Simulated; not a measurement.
# How long does CCSD(T) take for CH4AlClSi?

CH4AlClSi (SMILES [SiH2]=[CH][AlH][Cl]) has 8 atoms, and is taken here as neutral and with spin multiplicity 1. A run at the CCSD(T)/def2-SVP level (88 basis functions) took 6.0 s, on 1 thread of an AMD EPYC (Zen 3).

Neighbour distances include: Al–Cl 2.12 Å, Si–C 1.72 Å, Al–C 1.90 Å, Si–H 1.48 to 1.49 Å. Single points, computed with an electronic-structure code. Each one ran with 1 thread of an AMD EPYC (Zen 3).

| Method | Basis | Energy (hartree) | Correlation energy (hartree) | HOMO–LUMO gap (eV) | Dipole (D) | Wall time | Notes |
| --- | --- | --- | --- | --- | --- | --- | --- |
| PBE0 | def2-TZVPD (205 functions) | −1032.26148 | – | 5.07 | 2.62 | 14 s | also forces |
| MP2 | def2-TZVPP (213 functions) | −1031.16804 | −0.54695 | – | – | 9.0 s | 16 frozen orbitals |
| CCSD(T) | def2-SVP (88 functions) | −1030.71784 | −0.48483 | – | – | 6.0 s | 16 frozen orbitals |

No ratio to PBE0/def2-TZVPD is drawn for MP2/def2-TZVPP or CCSD(T)/def2-SVP, since the runs differ in settings.

Another geometry was used too. Neighbour distances include: Al–Cl 2.03 Å, Si–C 1.77 Å, Al–C 1.94 Å, Si–H 1.46 to 1.47 Å. Single point, run with an electronic-structure code. Settings: def2-SVP (88 functions); no search from other starts. r²SCAN-D4 took 6.0 s on 1 thread of an AMD EPYC (Zen 3). Result: energy −1032.20279 hartree.

The CCSD(T)/def2-SVP run was launched with `dft run input.yaml --threads 1 --pin off --max-ram 2610MiB --events-out events.jsonl --progress --plain --runs-dir runs`.

Times are wall-clock times, each measured once on a host shared with other jobs, which makes it rough. The times of the program are those of a development build of December 2026. Unless noted, its times include a search for a lower state from other starts. The results hold for the settings shown, and need not be converged.
